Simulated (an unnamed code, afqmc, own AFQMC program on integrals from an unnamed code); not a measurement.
BeS at 18 levels of theory: results, times and hardware

BeS has 2 atoms, and is taken here with a charge of +1 and with spin multiplicity 2. A run at the CCSDT(Q)/cc-pVTZ level (64 basis functions) took 3.1 min in the unnamed code, on 1 thread of an Intel Xeon at 2.5 GHz. Every run below took under five minutes.

Neighbour distances: Be–S 1.84 Å. The geometry need not be a minimum. Single points, computed with the unnamed code.

Method          Basis                       Energy (hartree)  Correlation energy (hartree)  Wall time  Hardware                                       Notes
LDA             cc-pVTZ (64 functions)      −410.98880        –                             8.5 s      1 thread, Intel Xeon at 2.5 GHz                unrestricted
PBE             cc-pVTZ (64 functions)      −412.37333        –                             11 s       1 thread, Intel Xeon at 2.5 GHz                unrestricted
B97M-V          cc-pVTZ (64 functions)      −412.50081        –                             18 s       1 thread, Intel Xeon at 2.5 GHz                unrestricted
r²SCAN          cc-pVTZ (64 functions)      −412.54065        –                             12 s       1 thread, Intel Xeon at 2.5 GHz                unrestricted
HF              cc-pVTZ (64 functions)      −411.85968        –                             3.2 s      1 thread, Intel Xeon at 2.5 GHz                unrestricted
B3LYP           cc-pVTZ (64 functions)      −412.60112        –                             6.0 s      1 thread, Intel Xeon at 2.5 GHz                unrestricted
PBE0            cc-pVTZ (64 functions)      −412.41127        –                             7.0 s      1 thread, Intel Xeon at 2.5 GHz                unrestricted
ωB97M-V         cc-pVTZ (64 functions)      −412.55385        –                             13 s       1 thread, Intel Xeon at 2.5 GHz                unrestricted
B2PLYP          cc-pVTZ (64 functions)      −412.43773        –                             9.0 s      1 thread, Intel Xeon at 2.5 GHz                6 frozen orbitals; unrestricted
MP2             def2-mTZVP (33 functions)   −411.96902        −0.13160                      0.63 s     1 thread, Arm Neoverse V2                      5 frozen orbitals; unrestricted; also forces
RPA@PBE         cc-pVTZ (64 functions)      −412.14800        −0.30311                      17 s       1 thread, Intel Xeon at 2.5 GHz                6 frozen orbitals; unrestricted
SC-NEVPT2(3,3)  cc-pVDZ (32 functions)      −411.96964        –                             0.78 s     1 thread, Arm Neoverse V2                      frozen core; restricted open-shell
CCSD(T)         cc-pVTZ (64 functions)      −412.05030        −0.19060                      53 s       1 thread, Intel Xeon at 2.5 GHz                6 frozen orbitals; unrestricted
CCSD(T)         def2-QZVPP (106 functions)  −412.06794        −0.20344                      12 s       1 thread, Intel Xeon 6975P-C (Granite Rapids)  6 frozen orbitals; unrestricted
CCSDT           cc-pVDZ (32 functions)      −411.99223        −0.14803                      4.9 s      1 thread, Arm Neoverse V2                      5 frozen orbitals; unrestricted
CCSDT(Q)        cc-pVTZ (64 functions)      −412.05181        −0.19211                      3.1 min    1 thread, Intel Xeon at 2.5 GHz                6 frozen orbitals; unrestricted
CCSDTQ          6-31G (22 functions)        −411.85697        −0.06424                      10 s       1 thread, Intel Xeon 6975P-C (Granite Rapids)  6 frozen orbitals; unrestricted
full CI         cc-pVDZ (32 functions)      −411.99169        –                             2.5 min    1 thread, Arm Neoverse V2                      6 frozen orbitals; restricted open-shell

No ratio to PBE/cc-pVTZ is drawn for the higher levels, because of different hardware or settings or searches for a lower state. CCSDT(Q)/cc-pVTZ lies 1.51 millihartree below CCSD(T)/cc-pVTZ. A busy host probably lengthened several of these runs.

The geometry is the same as above. Single point, computed with afqmc (an in-house AFQMC program). Settings: cc-pVDZ (32 functions); unrestricted; 7 correlated electrons; integrals made beforehand. AFQMC/HF (phaseless, with the HF trial state; statistical error 1.54 millihartree) result: energy −411.98985 hartree.

The CCSDT(Q)/cc-pVTZ run was launched with:
    dft run in.yaml --threads 1 --pin off --events-out ev --progress --plain --max-ram 2393MiB

Times are wall-clock times, each measured once on a shared host, where other jobs can slow it. The unnamed code was a development build of December 2026, and later builds may differ in speed. Unless noted, its times include a search for a lower state from other starts. Results belong to these settings; their convergence is not shown here.
